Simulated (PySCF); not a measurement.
C7H10O at 2 levels of theory: results, times and hardware

C7H10O (SMILES CC(C)C1C=CC1=O) has 18 atoms, and is taken here as neutral and with spin multiplicity 1. A run at the PBE0/def2-SVP level (162 basis functions) needed 13 s in PySCF, on 1 thread of an Intel Xeon Platinum 8375C (Ice Lake). Every run below took under a minute.

Neighbour distances: C–O 1.20 Å, C–C 1.34 to 1.55 Å, C–H 1.07 to 1.10 Å. NMR calculation with field gradients, computed with PySCF 2.14.0 (with in-house routines). Settings: pcSseg-1 (186 functions); density fitting; continuum solvent, acetone. ωB97X-D took 40 s on 1 thread of an Intel Xeon Platinum 8375C (Ice Lake). Result: mean C shielding 88.4 ppm, mean H shielding 29.15 ppm, HOMO–LUMO gap 9.55 eV.

The geometry is the same as above. Single point, run with PySCF 2.14.0 (with in-house routines). Settings: def2-SVP (162 functions); density fitting; continuum solvent, acetone. PBE0 took 13 s on 1 thread of an Intel Xeon Platinum 8375C (Ice Lake). Result: energy −347.28224 hartree, HOMO–LUMO gap 5.81 eV, dipole 4.19 D.

Times are wall-clock times, each measured once on a shared host, where other jobs can slow it. Results belong to these settings; their convergence is not shown here.
